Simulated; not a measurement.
# What HF and r²SCAN cost for CHLiOSi

CHLiOSi (SMILES [SiH][C]1[Li][O]1) has 5 atoms, and is taken here as neutral and with spin multiplicity 3, which need not be its ground state. A run at the r²SCAN-D4/def2-SVP level (60 basis functions) took 1.6 s, on 1 thread of an Intel Xeon 6975P-C (Granite Rapids).

Neighbour distances include: Si–C 1.82 Å, C–O 1.30 Å, Li–O 1.72 Å, Li–C 1.93 Å. Single points, run with an electronic-structure code. Settings: unrestricted. Hardware for each run: 1 thread of an Intel Xeon 6975P-C (Granite Rapids).

| Method | Basis | Energy (hartree) | Wall time | Notes |
| --- | --- | --- | --- | --- |
| r²SCAN-D4 | def2-SVP (60 functions) | −410.58603 | 1.6 s | no search from other starts |
| HF | STO-3G (25 functions) | −404.66464 | 0.64 s |  |

No ratio is drawn from the two times, since the runs differ in settings. ⟨S²⟩ of the unrestricted determinant reaches 2.21, against 2.00 for a pure spin state.

The r²SCAN-D4/def2-SVP run was launched with `dft run input.yaml --threads 1 --pin off --max-ram 2610MiB --events-out events.jsonl --progress --plain --runs-dir runs`.

Times are wall-clock times, each measured once on a host shared with other jobs, which makes it rough. The times of the program are those of a development build of December 2026. Unless noted, its times include a search for a lower state from other starts. The results hold for the settings shown, and need not be converged.
